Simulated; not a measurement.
# How long does CCSD(T) take for Al2Cl2F4?

Al2Cl2F4 (SMILES [F][Al-]1([F])[Cl+][Al-]([F])([F])[Cl+]1) has 8 atoms, and is taken here as neutral and with spin multiplicity 1. A run at the CCSD(T)/def2-SVP level (128 basis functions) took 15 s, on 4 threads of an Arm Neoverse V1. Every run below took under a minute.

Neighbour distances: Al–Cl 2.25 Å, Al–F 1.63 Å. Single points, computed with an electronic-structure code. Each one ran with 4 threads of an Arm Neoverse V1.

| Method | Basis | Energy (hartree) | Correlation energy (hartree) | HOMO–LUMO gap (eV) | Wall time | Notes |
| --- | --- | --- | --- | --- | --- | --- |
| LDA | def2-TZVPP (292 functions) | −1797.77123 | – | 7.30 | 1.9 s |  |
| BLYP-D4 | def2-TZVPP (292 functions) | −1805.35522 | – | 7.37 | 3.4 s |  |
| B97M-V | def2-TZVPP (292 functions) | −1804.86436 | – | 8.33 | 10 s |  |
| r²SCAN-D4 | def2-TZVPP (292 functions) | −1805.10056 | – | 8.45 | 7.5 s | also forces |
| HSE06-D4 | def2-TZVPP (292 functions) | −1804.41401 | – | 9.22 | 7.0 s |  |
| PBE0-D4 | def2-TZVPP (292 functions) | −1804.45751 | – | 10.00 | 6.5 s |  |
| r²SCAN0-D4 | def2-TZVPP (292 functions) | −1805.03132 | – | 10.60 | 11 s |  |
| B2PLYP | def2-TZVPP (292 functions) | −1804.67741 | – | – | 10 s | 24 frozen orbitals |
| MP2 | def2-TZVPP (292 functions) | −1802.85718 | −1.52914 | – | 6.5 s | 24 frozen orbitals |
| RPA@PBE | def2-TZVPP (292 functions) | −1803.54889 | −2.32216 | – | 8.5 s | 24 frozen orbitals |
| CCSD(T) | def2-SVP (128 functions) | −1801.50225 | −1.17952 | – | 15 s | 24 frozen orbitals |

On like hardware and at like settings, B2PLYP/def2-TZVPP took about 5.1 times as long as LDA/def2-TZVPP, MP2/def2-TZVPP about 3.3 times and RPA@PBE/def2-TZVPP about 4.4 times. No ratio to LDA/def2-TZVPP is drawn for r²SCAN-D4/def2-TZVPP or CCSD(T)/def2-SVP, since the runs differ in settings.

The CCSD(T)/def2-SVP run was launched with `dft run in.yaml --threads 4 --pin off --events-out ev --progress --plain --max-ram 11315MiB`.

Each time is the wall time of a single run on a host shared with other jobs, which makes it rough. The program was a development build of December 2026, and later builds may differ in speed. Unless noted, its times include a search for a lower state from other starts. Results belong to these settings; their convergence is not shown here.
